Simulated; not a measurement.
# AlH2O2 at 15 levels of theory: results, times and hardware

AlH2O2 has 5 atoms, and is taken here with a charge of +1 and with spin multiplicity 1. A run at the full CI/STO-3G level (21 basis functions) needed 70 s, on 1 thread of an Arm Neoverse V1. Every run below took under five minutes.

Neighbour distances: Al–O 1.70 Å, O–H 0.96 Å. Single points, run with an electronic-structure code. Settings: STO-3G (21 functions). Each one ran with 1 thread of an Arm Neoverse V1.

| Method | Energy (hartree) | Correlation energy (hartree) | Wall time | Notes |
| --- | --- | --- | --- | --- |
| BLYP | −388.79002 | – | 1.3 s |  |
| revPBE | −388.76985 | – | 1.3 s |  |
| r²SCAN | −388.78123 | – | 2.9 s |  |
| HF | −387.69272 | – | 0.12 s |  |
| B3LYP | −388.85215 | – | 1.2 s |  |
| PBE0 | −388.60401 | – | 1.2 s |  |
| ωB97M-V | −388.88144 | – | 23 s |  |
| B2PLYP | −388.54097 | – | 1.9 s | 7 frozen orbitals |
| MP2 | −387.80851 | −0.11579 | 0.14 s | 7 frozen orbitals |
| RPA@PBE | −387.91924 | −0.26798 | 2.0 s | 7 frozen orbitals |
| CCSD(T) | −387.84383 | −0.15111 | 0.18 s | 7 frozen orbitals |
| CCSDT | −387.84509 | −0.15237 | 0.50 s | 7 frozen orbitals |
| CCSDT(Q) | −387.84552 | −0.15280 | 0.56 s | 7 frozen orbitals |
| CCSDTQ | −387.84505 | −0.15233 | 13 s | 7 frozen orbitals |
| full CI | −387.84491 | – | 70 s | 7 frozen orbitals |

With matching settings and hardware, B2PLYP took about 1.5 times as long as B3LYP, and full CI about 56 times. No ratio to B3LYP is drawn for the other higher levels, because of different settings, searches for a lower state or a very short run. CCSDTQ lies 1.22 millihartree below CCSD(T).

The full CI run was launched with `dft run run.yaml --threads 1 --pin off --max-ram 2610MiB --events-out events.jsonl --progress --plain --runs-dir runs`.

Times are wall-clock times, each measured once on a host shared with other jobs, which makes it rough. The program was a development build of December 2026, and later builds may differ in speed. Unless noted, its times include a search for a lower state from other starts. The results hold for the settings shown, and need not be converged.
